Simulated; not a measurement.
# How long does CCSD(T) take for C6H8N2?

C6H8N2 has 16 atoms, and is taken here with a charge of +1 and with spin multiplicity 2. A run at the CCSD(T)/def2-TZVPP level (360 basis functions) needed 4.1 min, on one NVIDIA H100 GPU and 2 threads of an AMD EPYC 7R13 (Zen 3). Every run below took under five minutes.

Neighbour distances: C–N 1.15 Å, C–C 1.45 to 1.53 Å, C–H 1.09 Å. Single points, computed with an electronic-structure code. Settings: unrestricted. Each one ran with one NVIDIA H100 GPU and 2 threads of an AMD EPYC 7R13 (Zen 3).

| Method | Basis | Energy (hartree) | Correlation energy (hartree) | Wall time | Notes |
| --- | --- | --- | --- | --- | --- |
| PBE-D4 | def2-TZVPP (360 functions) | −342.23869 | – | 20 s |  |
| r²SCAN-D4 | def2-TZVPP (360 functions) | −342.46045 | – | 14 s |  |
| B3LYP-D4 | def2-TZVPP (360 functions) | −342.67693 | – | 13 s |  |
| PBE0-D4 | def2-TZVPP (360 functions) | −342.24198 | – | 18 s |  |
| ωB97M-V | def2-TZVPP (360 functions) | −342.49205 | – | 22 s |  |
| B2PLYP | def2-TZVPP (360 functions) | −342.34920 | – | 12 s | 8 frozen orbitals |
| MP2 | def2-QZVPP (696 functions) | −341.87070 | −1.36620 | 83 s | 8 frozen orbitals |
| CCSD(T) | def2-TZVPP (360 functions) | −341.89689 | −1.40692 | 4.1 min | 8 frozen orbitals |

No ratio to PBE-D4/def2-TZVPP is drawn for the higher levels, because of different settings or searches for a lower state. The T1 diagnostic reaches 0.054, so coupled cluster is less dependable here than usual.

The CCSD(T)/def2-TZVPP run was launched with `dft run in.yaml --threads 2 --pin off --events-out ev --progress --plain --max-ram 32768MiB --backend cuda --devices 0, --max-vram 18GiB`.

Each time is the wall time of a single run on a shared host, where other jobs can slow it. Other jobs may have used the GPU too. The program was a development build of December 2026, and later builds may differ in speed. Unless noted, its times include a search for a lower state from other starts. The results hold for the settings shown, and need not be converged.
